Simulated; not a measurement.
# What PBE and PBE0 cost for GeSiH3Cl3

GeSiH3Cl3 has 8 atoms, and is taken here with a charge of −1 and with spin multiplicity 2. A run at the PBE0-D4/def2-TZVPD level (262 basis functions) took 31 s, on 4 threads of an Intel Xeon at 2.5 GHz. Every run below took under a minute.

Neighbour distances: Ge–Cl 2.17 Å, Ge–Si 2.39 Å, Si–H 1.50 Å. Single points, computed with an electronic-structure code. Settings: def2-TZVPD (262 functions); unrestricted; no search from other starts. Each run used 4 threads of an Intel Xeon at 2.5 GHz.

| Method | Energy (hartree) | Wall time | Notes |
| --- | --- | --- | --- |
| PBE-D4 | −3748.09507 | 11 s | started from an earlier run |
| PBE0-D4 | −3748.28029 | 31 s |  |
| r²SCAN0-D4 | −3748.95064 | 42 s | started from an earlier run |

No ratio to PBE-D4 is drawn for PBE0-D4 or r²SCAN0-D4, because of different settings or a start from an earlier run. The highest filled level lies above zero in at least one run, where the extra charge is then held only by the finite basis.

The PBE0-D4 run was launched with `dft run in.yaml --threads 4 --pin off --events-out ev --progress --plain --max-ram 4787MiB`.

Each time is the wall time of a single run on a shared host, where other jobs can slow it. The times of the program are those of a development build of December 2026. Results belong to these settings; their convergence is not shown here.
